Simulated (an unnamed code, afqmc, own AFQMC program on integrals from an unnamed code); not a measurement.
# How long does CCSDT(Q) take for Ge2NH?

Ge2NH has 4 atoms, and is taken here as neutral and with spin multiplicity 1. A run at the CCSDT(Q)/cc-pVTZ level (130 basis functions) finished in 20 s in the unnamed code, on one NVIDIA H100 GPU and 2 threads of an AMD EPYC 7R13 (Zen 3).

Neighbour distances: Ge–N 1.68 to 1.82 Å, Ge–H 1.61 Å. Single points, run with the unnamed code.

| Method | Basis | Energy (hartree) | Correlation energy (hartree) | Dipole (D) | Wall time | Hardware | Notes |
| --- | --- | --- | --- | --- | --- | --- | --- |
| PBE | cc-pVTZ (130 functions) | −4208.74463 | – | – | 5.5 s | 1 thread, AMD EPYC 7R13 (Zen 3) | unrestricted |
| r²SCAN | cc-pVTZ (130 functions) | −4209.37810 | – | 1.51 | 14 s | 1 thread, AMD EPYC 7R13 (Zen 3) | unrestricted; also forces |
| HF | cc-pVTZ (130 functions) | −4205.83147 | – | – | 53 s | 1 thread, AMD EPYC 7R13 (Zen 3) | unrestricted |
| B3LYP | cc-pVTZ (130 functions) | −4209.52832 | – | – | 8.5 s | 1 thread, AMD EPYC 7R13 (Zen 3) | unrestricted |
| CAM-B3LYP | cc-pVTZ (130 functions) | −4209.64727 | – | – | 10 s | 1 thread, AMD EPYC 7R13 (Zen 3) | unrestricted |
| ωB97M-V | cc-pVTZ (130 functions) | −4209.18851 | – | 1.99 | 35 s | 1 thread, AMD EPYC 7R13 (Zen 3) | unrestricted; also forces |
| B2PLYP | cc-pVTZ (130 functions) | −4208.57575 | – | – | 27 s | 1 thread, AMD EPYC 7R13 (Zen 3) | 29 frozen orbitals; unrestricted |
| MP2 | cc-pVDZ (73 functions) | −4205.98414 | −0.31603 | – | 77 s | 1 thread, Intel Xeon at 2.5 GHz | 29 frozen orbitals; unrestricted; also forces |
| RPA@PBE | cc-pVTZ (130 functions) | −4206.42710 | −0.65663 | – | 11 s | 1 thread, AMD EPYC 7R13 (Zen 3) | 29 frozen orbitals; unrestricted |
| MRCISD+Q(8,8) | cc-pVDZ (73 functions) | −4206.02982 | – | – | 60 s | 1 thread, Intel Xeon at 2.5 GHz | frozen core |
| CCSD(T) | cc-pVTZ (130 functions) | −4206.26349 | −0.43212 | – | 34 s | 1 thread, AMD EPYC 7R13 (Zen 3) | 29 frozen orbitals; also forces |
| CCSDT(Q) | cc-pVDZ (73 functions) | −4206.03402 | −0.36626 | – | 95 s | 1 thread, Intel Xeon at 2.5 GHz | 29 frozen orbitals |
| CCSDT(Q) | cc-pVTZ (130 functions) | −4206.26626 | −0.43489 | – | 20 s | 1 × NVIDIA H100 + 2 threads, AMD EPYC 7R13 (Zen 3) | 29 frozen orbitals |

At the same numerical settings on the same kind of machine, CCSDT(Q)/cc-pVDZ took about 1.6 times as long as MRCISD+Q(8,8)/cc-pVDZ. No ratio to MRCISD+Q(8,8)/cc-pVDZ is drawn for CCSD(T)/cc-pVTZ or CCSDT(Q)/cc-pVTZ, since the runs differ in hardware and settings. ⟨S²⟩ of the unrestricted determinant reaches 0.18, against 0.00 for a pure spin state. CCSDT(Q)/cc-pVTZ lies 2.77 millihartree below CCSD(T)/cc-pVTZ. A busy host probably lengthened the run of CCSDT(Q)/cc-pVTZ.

The geometry is the same as above. Single point, computed with afqmc (an in-house AFQMC program). Settings: cc-pVDZ (73 functions); unrestricted; 14 correlated electrons; integrals made beforehand. AFQMC/HF (phaseless, with the HF trial state; statistical error 3.38 millihartree) result: energy −4206.04196 hartree.

The CCSDT(Q)/cc-pVTZ run was launched with `dft run in.yaml --threads 2 --pin off --events-out ev --progress --plain --max-ram 24576MiB --backend cuda --devices 0, --max-vram 18GiB`.

Each time is the wall time of a single run on a host shared with other jobs, which makes it rough. Other jobs may have used the GPU too. The unnamed code was a development build of December 2026, and later builds may differ in speed. Unless noted, its times include a search for a lower state from other starts. The results hold for the settings shown, and need not be converged.
